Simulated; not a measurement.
# What PBE0 and CCSD(T) cost for In2H4S2F2

In2H4S2F2 has 10 atoms, and is taken here as neutral and with spin multiplicity 1. A run at the CCSD(T)/def2-SVP level (136 basis functions) finished in 65 s, on 2 threads of an Arm Neoverse V2.

Neighbour distances: In–S 2.60 Å, In–F 1.97 Å, In–H 1.70 Å, S–H 1.36 Å. Single points, computed with an electronic-structure code. Settings: core potential. Hardware for each run: 2 threads of an Arm Neoverse V2.

| Method | Basis | Energy (hartree) | Correlation energy (hartree) | HOMO–LUMO gap (eV) | Dipole (D) | Wall time | Notes |
| --- | --- | --- | --- | --- | --- | --- | --- |
| PBE0 | def2-SVPD (196 functions) | −1378.04197 | – | 7.01 | 4.08 | 13 s | also forces |
| MP2 | def2-TZVPP (302 functions) | −1376.41055 | −1.44792 | – | – | 18 s | 20 frozen orbitals |
| CCSD(T) | def2-SVP (136 functions) | −1375.31619 | −0.89975 | – | – | 65 s | 20 frozen orbitals |

No ratio to PBE0/def2-SVPD is drawn for MP2/def2-TZVPP or CCSD(T)/def2-SVP, since the runs differ in settings.

The CCSD(T)/def2-SVP run was launched with `dft run input.yaml --threads 2 --pin off --max-ram 6090MiB --events-out events.jsonl --progress --plain --runs-dir runs`.

Each time is the wall time of a single run on a host shared with other jobs, which makes it rough. The program was a development build of December 2026, and later builds may differ in speed. Unless noted, its times include a search for a lower state from other starts. The results hold for the settings shown, and need not be converged.
